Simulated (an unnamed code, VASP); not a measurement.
The cost of calculations on MnAg

The system is a crystal of composition MnAg. A relaxation of cell and atoms at the r²SCAN level (2 atoms, 6×6×5 k mesh) took 29 s in the unnamed code, on 1 thread of an Intel Xeon 6975P-C (Granite Rapids).

Starting cell: 2 atoms, space group P4/mmm, edges of 2.912, 2.912 and 4.092 Å, angles of 90°, 17.35 Å³ per atom. Relaxation of cell and atoms, computed with the unnamed code. Settings: plane waves to 500 eV with PAW; a 6×6×5 k mesh; no spin polarisation. r²SCAN took 29 s on 1 thread of an Intel Xeon 6975P-C (Granite Rapids). Result: relaxed volume 13.88 Å³/atom, no gap.

Another cell: 2 atoms, space group P4/mmm, edges of 2.963, 2.963 and 3.884 Å, angles of 90°, 17.05 Å³ per atom. Single point with forces, stress and populations, computed with VASP 6.6.1. Settings: plane waves to 520 eV with PAW (Ag, Mn_pv); a 6×6×6 k mesh; spin-polarised; PBE. Result: no gap, pressure −1.7 GPa, net moment 4.12 μB.

The r²SCAN run was launched with:
    dft run input.yaml --threads 1 --pin off --max-ram 2560MiB --backend cpu --events-out ev --progress --plain --runs-dir out

Each time is the wall time of a single run on a host shared with other jobs, which makes it rough. The unnamed code was a development build of December 2026, and later builds may differ in speed. Results belong to these settings; their convergence is not shown here.
